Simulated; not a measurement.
# LiSiOF: results and run times by method

LiSiOF has 4 atoms, and is taken here as neutral and with spin multiplicity 1. A run at the r²SCAN-D4/def2-SVP level (55 basis functions) finished in 2.3 s, on 1 thread of an Intel Xeon at 2.5 GHz (Skylake/Cascade Lake). Every run below took under ten seconds.

Neighbour distances: Si–O 1.51 Å, Li–Si 2.60 Å, Li–F 1.58 Å, Li–O 1.88 Å. Single points, computed with an electronic-structure code. Hardware for each run: 1 thread of an Intel Xeon at 2.5 GHz (Skylake/Cascade Lake).
- r²SCAN-D4 (def2-SVP, 55 functions; no search from other starts): 2.3 s; energy −471.82175 hartree
- HF (STO-3G, 24 functions): 0.61 s; energy −464.86040 hartree

No ratio is drawn from the two times, since the runs differ in settings.

The r²SCAN-D4/def2-SVP run was launched with `dft run input.yaml --threads 1 --pin off --max-ram 2610MiB --events-out events.jsonl --progress --plain --runs-dir runs`.

Each time is the wall time of a single run on a shared host, where other jobs can slow it. The program was a development build of December 2026, and later builds may differ in speed. Unless noted, its times include a search for a lower state from other starts. Results belong to these settings; their convergence is not shown here.
